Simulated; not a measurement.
# The cost of calculations on C4H9GeNSi

C4H9GeNSi (SMILES N#CC1[CH2][GeH2][CH]1[SiH3]) has 16 atoms, and is taken here as neutral and with spin multiplicity 1. A run at the r²SCAN-D4/def2-SVP level (165 basis functions) finished in 2.5 s, on 4 threads of an Arm Neoverse V2.

Neighbour distances include: Ge–C 1.99 to 2.00 Å, Si–C 1.90 Å, C–N 1.15 Å, C–C 1.43 to 1.55 Å. Single points, run with an electronic-structure code. Each run used 4 threads of an Arm Neoverse V2.

| Method | Basis | Energy (hartree) | Wall time | Notes |
| --- | --- | --- | --- | --- |
| r²SCAN-D4 | def2-SVP (165 functions) | −2578.36868 | 2.5 s | no search from other starts |
| HF | STO-3G (61 functions) | −2545.96262 | 0.28 s |  |

No cost ratio is given, since the runs differ in settings.

The r²SCAN-D4/def2-SVP run was launched with `dft run input.yaml --threads 4 --pin off --max-ram 7830MiB --events-out events.jsonl --progress --plain --runs-dir runs`.

Each time is the wall time of a single run on a host shared with other jobs, which makes it rough. The times of the program are those of a development build of December 2026. Unless noted, its times include a search for a lower state from other starts. The results hold for the settings shown, and need not be converged.
